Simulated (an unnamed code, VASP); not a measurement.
# In12P12 at 4 levels of theory: results, times and hardware

The system is a slab of composition In12P12. A run at the HSE06 level (24 atoms, 3×4×1 k mesh) finished in 42 s in the unnamed code, on one NVIDIA GB300 GPU and 8 threads of an Arm Neoverse V2.

Cell: 24 atoms, edges of 6.808, 4.149 and 32.164 Å, angles of 90°. Single points with forces, populations and analysis of states, run with the unnamed code. Settings: a 3×4×1 k mesh; no spin polarisation. Hardware for each run: one NVIDIA GB300 GPU and 8 threads of an Arm Neoverse V2.

| Method | Basis | Gap (eV) | Largest force (eV/Å) | Wall time |
| --- | --- | --- | --- | --- |
| r²SCAN | PAW, 500 eV | 1.29 | 0.110 | 4.9 s |
| HSE06 | PAW, 420 eV | 1.63 | 0.119 | 42 s |

No ratio is drawn from the two times, since the runs differ in settings.

Another structure of this composition, at the start: 24 atoms, edges of 6.812, 7.201 and 24.394 Å, angles of 90°. Relaxation of the atoms, computed with the unnamed code. Settings: plane waves to 500 eV with PAW (an earlier set); a 4×4×1 k mesh; no spin polarisation. r²SCAN+rVV10 took 69 s on one NVIDIA H100 GPU and 2 threads of an AMD EPYC 7R13 (Zen 3). Result: gap 1.59 eV.

Another structure of this composition: 24 atoms, edges of 6.802, 7.190 and 24.378 Å, angles of 90°. Single point with forces and stress, run with VASP 6.6.1. Settings: plane waves to 400 eV with PAW (In_d, P); a 4×4×1 k mesh; no spin polarisation; PBEsol, with 1 MPI rank on an AMD EPYC (Zen 5). Result: gap 1.25 eV, largest force 0.011 eV/Å.

The HSE06 run was launched with `dft run in.yaml --threads 8 --pin off --max-ram 118750MiB --runs-dir r --events-out ev --progress --plain --backend cuda --devices 0,`.

Times are wall-clock times, each measured once on a host shared with other jobs, which makes it rough. Other jobs may have used the GPU too. The times of the unnamed code are those of a development build of December 2026. Gaps lie between the cell's highest filled and lowest empty level on the k mesh. Results belong to these settings; their convergence is not shown here.
